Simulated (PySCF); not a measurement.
# Timings for CBr3: M06-L, M06-2X and more

CBr3 (SMILES Br[C](Br)Br) has 4 atoms, and is taken here as neutral and with spin multiplicity 2. A run at the M06-2X/def2-TZVP level (175 basis functions) took 22 s in PySCF, on 1 thread of an Arm Neoverse V2. Every run below took under a minute.

Neighbour distances: C–Br 1.86 Å. Single points, run with PySCF 2.14.0 (with in-house routines). Settings: unrestricted; density fitting. Hardware for each run: 1 thread of an Arm Neoverse V2.
- M06-L (def2-SVPD, 143 functions): 16 s; energy −7759.26194 hartree, dipole 0.19 D
- HF (cc-pVDZ, 95 functions): 2.6 s; energy −7754.95847 hartree, dipole 0.14 D
- M06-2X (def2-TZVP, 175 functions): 22 s; energy −7760.61324 hartree, dipole 0.16 D

No ratio to M06-L/def2-SVPD is drawn for M06-2X/def2-TZVP, since the runs differ in settings.

Each time is the wall time of a single run on a shared host, where other jobs can slow it. Results belong to these settings; their convergence is not shown here.
